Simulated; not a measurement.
# PNHO: results and run times by method

PNHO (SMILES N1O[P]1) has 4 atoms, and is taken here as neutral and with spin multiplicity 2. A run at the r²SCAN-D4/def2-SVP level (51 basis functions) needed 3.6 s, on 2 threads of an AMD EPYC (Zen 3). Every run below took under ten seconds.

Neighbour distances: P–O 1.63 Å, P–N 1.69 Å, N–O 1.46 Å, N–H 1.02 Å. Single points, computed with an electronic-structure code. Settings: unrestricted. Hardware for each run: 2 threads of an AMD EPYC (Zen 3).

| Method | Basis | Energy (hartree) | Wall time | Notes |
| --- | --- | --- | --- | --- |
| r²SCAN-D4 | def2-SVP (51 functions) | −471.50627 | 3.6 s | no search from other starts |
| HF | STO-3G (20 functions) | −464.98501 | 0.63 s |  |

No cost ratio is given, since the runs differ in settings.

The r²SCAN-D4/def2-SVP run was launched with `dft run input.yaml --threads 2 --pin off --max-ram 4350MiB --events-out events.jsonl --progress --plain --runs-dir runs`.

Each time is the wall time of a single run on a host shared with other jobs, which makes it rough. The program was a development build of December 2026, and later builds may differ in speed. Unless noted, its times include a search for a lower state from other starts. Results belong to these settings; their convergence is not shown here.
